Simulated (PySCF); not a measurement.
C8H11 at 2 levels of theory: results, times and hardware

C8H11 (SMILES [C-]#CCCC=CCC) has 19 atoms, and is taken here with a charge of −1 and with spin multiplicity 1. A TDDFT calculation at the PBE0/def2-SVPD level (248 basis functions) needed 46 s in PySCF, on 1 thread of an Intel Xeon Platinum 8488C (Sapphire Rapids). Every run below took under a minute.

Neighbour distances: C–C 1.23 to 1.56 Å, C–H 1.09 to 1.11 Å. TDDFT calculations with polarisability, run with PySCF 2.14.0 (with in-house routines). Settings: density fitting. Hardware for each run: 1 thread of an Intel Xeon Platinum 8488C (Sapphire Rapids).

Method  Basis                      Lowest singlet excitation (eV)  HOMO–LUMO gap (eV)  Wall time  Notes
OLYP    def2-SVP (167 functions)   2.70                            2.66                20 s       6 singlets; continuum solvent, benzene
PBE0    def2-SVPD (248 functions)  3.27                            3.83                46 s       6 singlets and 2 triplets

No cost ratio is given, since the runs differ in settings.

Times are wall-clock times, each measured once on a host shared with other jobs, which makes it rough. The results hold for the settings shown, and need not be converged.
